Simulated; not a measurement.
# NbCuSe2 at 2 levels of theory: results, times and hardware

The system is a crystal of composition NbCuSe2. A run at the r²SCAN level (8 atoms, 9×9×2 k mesh) needed 1.8 min, on 2 threads of an Arm Neoverse N1. Every run below took under five minutes.

Cell: 8 atoms, space group P6_3mc, edges of 3.577, 3.577 and 13.922 Å, angles of 90°, 90° and 120°, 19.28 Å³ per atom. Single points with forces, stress, Bader charges and fields on a grid, run with an electronic-structure code. Settings: plane waves to 500 eV with PAW; a 9×9×2 k mesh; no spin polarisation. Each run used 2 threads of an Arm Neoverse N1.

| Method | Gap (eV) | Pressure (GPa) | Largest force (eV/Å) | Wall time |
| --- | --- | --- | --- | --- |
| PBE | none | −0.7 | 0.079 | 94 s |
| r²SCAN | 0.07 | −2.4 | 0.066 | 1.8 min |

No cost ratio is given, since the runs differ in settings.

The r²SCAN run was launched with `dft run input.yaml --threads 2 --pin off --max-ram 4096MiB --backend cpu --events-out ev --progress --plain --runs-dir out`.

Times are wall-clock times, each measured once on a host shared with other jobs, which makes it rough. The times of the program are those of a development build of December 2026. Gaps are read on the k mesh, which can miss the band edges. The results hold for the settings shown, and need not be converged.
